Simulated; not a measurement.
# BGe2H4F at 2 levels of theory: results, times and hardware

BGe2H4F has 8 atoms, and is taken here as neutral and with spin multiplicity 1. A run at the r²SCAN-D4/def2-SVP level (112 basis functions) finished in 1.1 s, on 2 threads of an Intel Xeon 6975P-C (Granite Rapids). Every run below took under ten seconds.

Neighbour distances: Ge–Ge 2.52 Å, Ge–F 2.12 to 2.14 Å, B–Ge 2.37 Å, B–H 1.19 to 1.20 Å. No bond of normal length joins BGe2H3F and H, which come within 1.99 Å. Single points, run with an electronic-structure code. Each run used 2 threads of an Intel Xeon 6975P-C (Granite Rapids).
- r²SCAN-D4 (def2-SVP, 112 functions; no search from other starts): 1.1 s; energy −4280.39014 hartree, HOMO–LUMO gap 3.48 eV
- HF (STO-3G, 50 functions): 0.22 s; energy −4228.07788 hartree

No cost ratio is given, since the runs differ in settings.

The r²SCAN-D4/def2-SVP run was launched with `dft run input.yaml --threads 2 --pin off --max-ram 4350MiB --events-out events.jsonl --progress --plain --runs-dir runs`.

Each time is the wall time of a single run on a shared host, where other jobs can slow it. The times of the program are those of a development build of December 2026. Unless noted, its times include a search for a lower state from other starts. The results hold for the settings shown, and need not be converged.
